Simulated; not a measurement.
CH4AsBTe: results and run times by method

CH4AsBTe (SMILES [AsH2]C1B[Te]1) has 8 atoms, and is taken here as neutral and with spin multiplicity 1. A run at the CCSD(T)/def2-TZVPP level (216 basis functions) needed 2.6 min, on 4 threads of an Arm Neoverse V1.

Neighbour distances include: C–Te 2.24 Å, B–Te 2.10 Å, C–As 1.96 Å, B–C 1.51 Å. Single points, run with an electronic-structure code. Settings: core potential. Each run used 4 threads of an Arm Neoverse V1.

Method        Basis                       Energy (hartree)  Correlation energy (hartree)  HOMO–LUMO gap (eV)  Dipole (D)  Wall time  Notes
LDA           def2-TZVPP (216 functions)  −2564.91618       –                             2.78                –           1.3 s
BLYP-D4       def2-TZVPP (216 functions)  −2569.22997       –                             2.84                –           2.1 s
B97M-V        def2-TZVPP (216 functions)  −2568.84272       –                             3.25                –           11 s
r²SCAN-D4     def2-TZVPP (216 functions)  −2569.30933       –                             3.24                0.55        4.8 s      also forces
CAM-B3LYP-D4  def2-TZVPP (216 functions)  −2569.32696       –                             6.75                –           3.8 s
HSE06-D4      def2-TZVPP (216 functions)  −2568.90793       –                             3.82                –           3.5 s
PBE0-D4       def2-TZVPP (216 functions)  −2568.91236       –                             4.57                –           3.1 s
PBE-QIDH      def2-TZVPP (216 functions)  −2568.40919       –                             –                   –           6.0 s      15 frozen orbitals
MP2           def2-QZVPP (405 functions)  −2567.57883       −1.46658                      –                   –           22 s       15 frozen orbitals
RPA@PBE       def2-TZVPP (216 functions)  −2567.47205       −1.46736                      –                   –           6.0 s      15 frozen orbitals
CCSD(T)       def2-TZVPP (216 functions)  −2567.10222       −1.03970                      –                   –           2.6 min    15 frozen orbitals

At the same numerical settings on the same kind of machine, PBE-QIDH/def2-TZVPP took about 4.6 times as long as LDA/def2-TZVPP, RPA@PBE/def2-TZVPP about 4.6 times and CCSD(T)/def2-TZVPP about 120 times. No ratio to LDA/def2-TZVPP is drawn for r²SCAN-D4/def2-TZVPP or MP2/def2-QZVPP, since the runs differ in settings.

The CCSD(T)/def2-TZVPP run was launched with:
    dft run in.yaml --threads 4 --pin off --events-out ev --progress --plain --max-ram 10444MiB

Times are wall-clock times, each measured once on a host shared with other jobs, which makes it rough. The program was a development build of December 2026, and later builds may differ in speed. Unless noted, its times include a search for a lower state from other starts. Results belong to these settings; their convergence is not shown here.
